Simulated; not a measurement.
The cost of calculations on CH3Ge

CH3Ge has 5 atoms, and is taken here with a charge of +1 and with spin multiplicity 3, which need not be its ground state. A run at the CCSDT(Q)/cc-pVDZ level (56 basis functions) finished in 25 s, on 1 thread of an Arm Neoverse V2. Every run below took under a minute.

Neighbour distances: Ge–C 1.99 Å, C–H 1.09 to 1.10 Å. Single points, run with an electronic-structure code. Settings: cc-pVDZ (56 functions); unrestricted. Each one ran with 1 thread of an Arm Neoverse V2.

Method     Energy (hartree)  Correlation energy (hartree)  Wall time  Notes
BLYP       −2116.51666       –                             4.9 s
PBE        −2116.10552       –                             4.5 s
r²SCAN     −2116.43920       –                             13 s       also forces
HF         −2114.60446       –                             1.9 s
B3LYP      −2116.52782       –                             6.0 s
CAM-B3LYP  −2116.56989       –                             3.9 s
ωB97M-V    −2116.33735       –                             20 s       also forces
B2PLYP     −2116.01696       –                             5.5 s      15 frozen orbitals
MP2        −2114.78189       −0.17743                      2.2 s      15 frozen orbitals
RPA@PBE    −2114.92404       −0.34343                      6.5 s      15 frozen orbitals
BCCD       −2114.81261       −0.20814                      5.5 s      15 frozen orbitals
CCSD(T)    −2114.81856       −0.21410                      9.5 s      15 frozen orbitals; also forces
CCSDT(Q)   −2114.81969       −0.21523                      25 s       15 frozen orbitals

No ratio to PBE is drawn for the higher levels, because of different settings or searches for a lower state. CCSDT(Q) lies 1.13 millihartree below CCSD(T).

The CCSDT(Q) run was launched with:
    dft run in.yaml --threads 1 --pin off --events-out ev --progress --plain --max-ram 2393MiB

Times are wall-clock times, each measured once on a host shared with other jobs, which makes it rough. The times of the program are those of a development build of December 2026. Unless noted, its times include a search for a lower state from other starts. Results belong to these settings; their convergence is not shown here.
